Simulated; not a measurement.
CH6BeSeSi at 2 levels of theory: results, times and hardware

CH6BeSeSi (SMILES [SiH3][Se+]1[BeH-][CH2]1) has 10 atoms, and is taken here as neutral and with spin multiplicity 1. A run at the r²SCAN-D4/def2-SVP level (103 basis functions) took 2.1 s, on 2 threads of an Arm Neoverse V1.

Neighbour distances include: Si–Se 2.26 Å, C–Se 1.99 Å, Be–Se 2.22 Å, Be–C 1.70 Å. Single points, run with an electronic-structure code. Hardware for each run: 2 threads of an Arm Neoverse V1.

Method     Basis                     Energy (hartree)  Wall time  Notes
r²SCAN-D4  def2-SVP (103 functions)  −2746.99602       2.1 s      no search from other starts
HF         STO-3G (43 functions)     −2714.52703       0.20 s

No ratio is drawn from the two times, since the runs differ in settings.

The r²SCAN-D4/def2-SVP run was launched with:
    dft run input.yaml --threads 2 --pin off --max-ram 4350MiB --events-out events.jsonl --progress --plain --runs-dir runs

Each time is the wall time of a single run on a shared host, where other jobs can slow it. The times of the program are those of a development build of December 2026. Unless noted, its times include a search for a lower state from other starts. Results belong to these settings; their convergence is not shown here.
